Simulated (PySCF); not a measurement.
# Timings for C6H4F2O: B3LYP and PBE0

C6H4F2O (SMILES C#CC(CF)C(F)=C=O) has 13 atoms, and is taken here as neutral and with spin multiplicity 1. A TDDFT calculation at the PBE0/def2-SVPD level (221 basis functions) finished in 36 s in PySCF, on 1 thread of an Arm Neoverse V2. Every run below took under a minute.

Neighbour distances: C–F 1.36 to 1.37 Å, C–O 1.16 Å, C–C 1.20 to 1.54 Å, C–H 1.05 to 1.10 Å. TDDFT calculations with polarisability, computed with PySCF 2.14.0 (with in-house routines). Settings: density fitting. Hardware for each run: 1 thread of an Arm Neoverse V2.
- B3LYP (STO-3G, 49 functions; 6 singlets and 2 triplets): 4.2 s; lowest singlet excitation 2.46 eV, HOMO–LUMO gap 4.18 eV
- PBE0 (def2-SVPD, 221 functions; 6 singlets and 2 triplets): 36 s; lowest singlet excitation 2.65 eV, HOMO–LUMO gap 4.77 eV

No ratio is drawn from the two times, since the runs differ in settings.

Each time is the wall time of a single run on a shared host, where other jobs can slow it. The results hold for the settings shown, and need not be converged.
